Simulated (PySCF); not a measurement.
# C6H6GdI2: results and run times by method

C6H6GdI2 has 15 atoms, and is taken here with a charge of +1 and with spin multiplicity 1. A run at the B3LYP level (199 basis functions) needed 16 s in PySCF, on 4 threads of an Intel Xeon 6975P-C (Granite Rapids), building on an earlier run. Every run below took under a minute.

Neighbour distances: Gd–I 2.83 Å, Gd–C 2.91 to 2.92 Å, C–C 1.42 Å, C–H 1.10 Å. Single points with forces, computed with PySCF 2.14.0. Settings: Gd lcecp-1-SVP with ECP53, C def2-SVP, H def2-SVP, I def2-SVP with ECP28 (199 functions); density fitting; 7 f electrons in the core, outside the multiplicity; started from an earlier run. Each one ran with 4 threads of an Intel Xeon 6975P-C (Granite Rapids).

| Method | Energy (hartree) | HOMO–LUMO gap (eV) | Wall time |
| --- | --- | --- | --- |
| revPBE | −863.39029 | 2.16 | 14 s |
| HF | −859.29142 | 8.95 | 9.2 s |
| B3LYP | −863.53683 | 3.37 | 16 s |
| ωB97X | −863.36341 | 7.74 | 21 s |

No ratio to revPBE is drawn for B3LYP or ωB97X, because of a start from an earlier run.

The B3LYP run was launched with `OMP_NUM_THREADS=4 python run.py`.

Times are wall-clock times, each measured once on a host shared with other jobs, which makes it rough. Results belong to these settings; their convergence is not shown here.
